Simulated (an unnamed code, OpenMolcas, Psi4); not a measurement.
# What PBE and CCSD(T) cost for AlNH2ClF

AlNH2ClF has 6 atoms, and is taken here with a charge of −1 and with spin multiplicity 2. A run at the CCSD(T)/aug-cc-pVDZ level (118 basis functions) needed 3.1 min in the unnamed code, on 1 thread of an Intel Xeon Platinum 8259CL (Cascade Lake).

Neighbour distances: Al–Cl 2.08 Å, Al–F 1.64 Å, Al–N 1.75 Å, N–H 1.01 Å. Single points, computed with the unnamed code. Settings: aug-cc-pVDZ (118 functions); unrestricted. Each one ran with 1 thread of an Intel Xeon Platinum 8259CL (Cascade Lake).

| Method | Energy (hartree) | Correlation energy (hartree) | Wall time | Notes |
| --- | --- | --- | --- | --- |
| PBE | −858.14796 | – | 30 s |  |
| SVWN5 | −855.01782 | – | 14 s |  |
| r²SCAN | −858.50923 | – | 57 s |  |
| HF | −856.67160 | – | 60 s |  |
| B3LYP | −858.67469 | – | 41 s |  |
| PBE0 | −858.21139 | – | 47 s |  |
| ωB97M-V | −858.55380 | – | 4.1 min |  |
| B2PLYP | −858.26067 | – | 55 s | 12 frozen orbitals |
| MP2 | −857.27710 | −0.60550 | 51 s | 12 frozen orbitals |
| CCSD(T) | −857.32123 | −0.64963 | 3.1 min | 12 frozen orbitals |

No ratio to PBE is drawn for the higher levels, because of different settings or searches for a lower state. The highest filled level lies above zero in at least one run, where the extra charge is then held only by the finite basis. MP2 gives 93 % of the correlation energy of CCSD(T).

The geometry is the same as above. Single points, run with Psi4 1.11. Settings: aug-cc-pVDZ (118 functions); unrestricted.

| Method | Energy (hartree) | Correlation energy (hartree) | Notes |
| --- | --- | --- | --- |
| PBE | −858.14796 | – |  |
| TPSS | −858.68175 | – | also forces |
| HF | −856.67160 | – |  |
| M06-2X | −858.53968 | – | also forces |
| B2PLYP | −858.26068 | – | 12 frozen orbitals; density fitting for correlation |
| MP2 | −857.27710 | −0.60550 | 12 frozen orbitals |
| MP3 | −857.29555 | −0.62395 | 12 frozen orbitals |

On like hardware and at like settings, M06-2X took about as long as TPSS. No ratio to TPSS is drawn for B2PLYP, MP2 or MP3, since the runs differ in hardware or settings. The highest filled level lies above zero in at least one run, where the extra charge is then held only by the finite basis.

The geometry is the same as above. Single points, computed with OpenMolcas 26.06. Settings: aug-cc-pVDZ (118 functions); unrestricted. Each run used 1 thread of an Intel Xeon Platinum 8259CL (Cascade Lake).

| Method | Energy (hartree) |
| --- | --- |
| PBE | −858.14796 |
| r²SCAN | −858.50921 |
| HF | −856.67160 |
| PBE0 | −858.21139 |

The highest filled level lies above zero in at least one run, where the extra charge is then held only by the finite basis.

The CCSD(T) run was launched with `dft run molecule.yaml --threads 1 --pin off --max-ram 3480MiB --events-out events.jsonl --progress --plain --runs-dir runs`.

Each time is the wall time of a single run on a shared host, where other jobs can slow it. The times of the unnamed code are those of a development build of December 2026. Unless noted, its times include a search for a lower state from other starts. Results belong to these settings; their convergence is not shown here.
